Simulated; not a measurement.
# What PBEsol and ωB97M-V cost for CH6GaN

CH6GaN (SMILES N[CH2][GaH2]) has 9 atoms, and is taken here as neutral and with spin multiplicity 3, which need not be its ground state. A run at the ωB97M-V/def2-TZVP level (146 basis functions) needed 14 s, on 2 threads of an Intel Xeon 6975P-C (Granite Rapids).

Neighbour distances include: Ga–C 1.98 Å, C–N 1.46 Å, Ga–H 1.57 to 1.58 Å, N–H 1.01 Å. Single point with forces, run with an electronic-structure code. Settings: def2-TZVP (146 functions); restricted open-shell. ωB97M-V took 14 s on 2 threads of an Intel Xeon 6975P-C (Granite Rapids). Result: energy −2020.99240 hartree, dipole 6.13 D.

Another geometry was used too. Neighbour distances include: Ga–C 2.00 Å, C–N 1.40 Å, Ga–H 1.56 to 1.57 Å, N–H 1.03 to 1.07 Å. The geometry need not be a minimum. Single point with forces, run with an electronic-structure code. Settings: def2-TZVP (146 functions); restricted open-shell. PBEsol took 5.5 s on 2 threads of an Intel Xeon 6975P-C (Granite Rapids). Result: energy −2018.91580 hartree, dipole 5.69 D.

The ωB97M-V run was launched with `dft run in.yaml --threads 2 --pin off --events-out ev --progress --plain --max-ram 4352MiB`.

Times are wall-clock times, each measured once on a host shared with other jobs, which makes it rough. The times of the program are those of a development build of December 2026. Unless noted, its times include a search for a lower state from other starts. The results hold for the settings shown, and need not be converged.
